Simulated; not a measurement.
# How long does PBE0 take for C5H3F3O?

C5H3F3O (SMILES FC(F)(F)c1ccoc1) has 12 atoms, and is taken here as neutral and with spin multiplicity 3, which need not be its ground state. A run at the PBE0/def2-SVPD level (216 basis functions) needed 23 s, on 4 threads of an Arm Neoverse V1. Every run below took under a minute.

Neighbour distances: C–F 1.35 to 1.36 Å, C–O 1.36 to 1.37 Å, C–C 1.37 to 1.49 Å, C–H 1.09 Å. Single point, run with an electronic-structure code. Settings: def2-SVPD (216 functions); unrestricted. PBE0 took 23 s on 4 threads of an Arm Neoverse V1. Result: energy −565.95346 hartree.

Another geometry was used too. Neighbour distances: C–F 1.34 to 1.35 Å, C–O 1.33 to 1.34 Å, C–C 1.36 to 1.49 Å, C–H 1.07 Å. Single point, computed with an electronic-structure code. Settings: def2-SVP (141 functions); unrestricted; no search from other starts. r²SCAN-D4 took 4.2 s on 4 threads of an Arm Neoverse V1. Result: energy −566.23105 hartree.

The PBE0/def2-SVPD run was launched with `dft run input.yaml --threads 4 --pin off --max-ram 7830MiB --events-out events.jsonl --progress --plain --runs-dir runs`.

Times are wall-clock times, each measured once on a host shared with other jobs, which makes it rough. The program was a development build of December 2026, and later builds may differ in speed. Unless noted, its times include a search for a lower state from other starts. The results hold for the settings shown, and need not be converged.
